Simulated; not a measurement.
# Timings for C4H8AlBr: r²SCAN, CCSD(T) and more

C4H8AlBr (SMILES [CH2-][CH+][CH2][AlH-]1[CH2][Br+]1) has 14 atoms, and is taken here as neutral and with spin multiplicity 1. A run at the CCSD(T)/def2-SVP level (146 basis functions) finished in 89 s, on 2 threads of an Intel Xeon at 2.5 GHz (Skylake/Cascade Lake). Every run below took under five minutes.

Neighbour distances include: Al–Br 2.72 Å, C–Br 2.05 Å, Al–C 1.97 to 1.98 Å, C–C 1.34 to 1.50 Å. Single points, computed with an electronic-structure code. Each run used 2 threads of an Intel Xeon at 2.5 GHz (Skylake/Cascade Lake).
- MP2 (def2-TZVPP, 326 functions; 18 frozen orbitals): 35 s; energy −2971.53399 hartree, correlation energy −1.02598 hartree
- CCSD(T) (def2-SVP, 146 functions; 18 frozen orbitals): 89 s; energy −2970.86910 hartree, correlation energy −0.93409 hartree

No ratio is drawn from the two times, since the runs differ in settings.

Another geometry was used too. Neighbour distances include: Al–Br 2.51 Å, C–Br 2.03 Å, Al–C 2.01 Å, C–C 1.33 to 1.49 Å. Single point, run with an electronic-structure code. Settings: def2-SVP (146 functions); no search from other starts. r²SCAN-D4 took 6.6 s on 2 threads of an Intel Xeon at 2.5 GHz (Skylake/Cascade Lake). Result: energy −2973.16136 hartree, HOMO–LUMO gap 4.09 eV.

The CCSD(T)/def2-SVP run was launched with `dft run input.yaml --threads 2 --pin off --max-ram 5220MiB --events-out events.jsonl --progress --plain --runs-dir runs`.

Each time is the wall time of a single run on a host shared with other jobs, which makes it rough. The program was a development build of December 2026, and later builds may differ in speed. Unless noted, its times include a search for a lower state from other starts. Results belong to these settings; their convergence is not shown here.
